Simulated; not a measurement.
Timings for CH6NSb: HF and r²SCAN

CH6NSb (SMILES N[CH2][SbH2]) has 9 atoms, and is taken here as neutral and with spin multiplicity 1. A run at the r²SCAN-D4/def2-SVP level (84 basis functions) needed 1.7 s, on 1 thread of an Intel Xeon Platinum 8375C (Ice Lake).

Neighbour distances include: C–Sb 2.19 Å, C–N 1.45 Å, Sb–H 1.69 to 1.70 Å, N–H 1.02 Å. Single points, run with an electronic-structure code. Hardware for each run: 1 thread of an Intel Xeon Platinum 8375C (Ice Lake).

Method     Basis                    Energy (hartree)  HOMO–LUMO gap (eV)  Wall time  Notes
r²SCAN-D4  def2-SVP (84 functions)  −336.63717        4.85                1.7 s      no search from other starts; core potential
HF         STO-3G (43 functions)    −6345.96894       –                   0.46 s

No cost ratio is given, since the runs differ in settings.

The r²SCAN-D4/def2-SVP run was launched with:
    dft run input.yaml --threads 1 --pin off --max-ram 2610MiB --events-out events.jsonl --progress --plain --runs-dir runs

Each time is the wall time of a single run on a host shared with other jobs, which makes it rough. The program was a development build of December 2026, and later builds may differ in speed. Unless noted, its times include a search for a lower state from other starts. The results hold for the settings shown, and need not be converged.
